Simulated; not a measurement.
# What HF and r²SCAN cost for C2H6BeO

C2H6BeO (SMILES [BeH2-][O+]=CC) has 10 atoms, and is taken here as neutral and with spin multiplicity 1. A run at the r²SCAN-D4/def2-SVP level (81 basis functions) needed 1.9 s, on 1 thread of an Arm Neoverse V1. Every run below took under ten seconds.

Neighbour distances include: C–O 1.21 Å, C–C 1.47 Å, Be–O 1.65 Å, C–H 1.09 to 1.10 Å. Single points, computed with an electronic-structure code. Each one ran with 1 thread of an Arm Neoverse V1.
- r²SCAN-D4 (def2-SVP, 81 functions; no search from other starts): 1.9 s; energy −169.52196 hartree
- HF (STO-3G, 26 functions): 0.14 s; energy −166.55940 hartree

No ratio is drawn from the two times, since the runs differ in settings.

The r²SCAN-D4/def2-SVP run was launched with `dft run input.yaml --threads 1 --pin off --max-ram 2610MiB --events-out events.jsonl --progress --plain --runs-dir runs`.

Times are wall-clock times, each measured once on a shared host, where other jobs can slow it. The program was a development build of December 2026, and later builds may differ in speed. Unless noted, its times include a search for a lower state from other starts. Results belong to these settings; their convergence is not shown here.
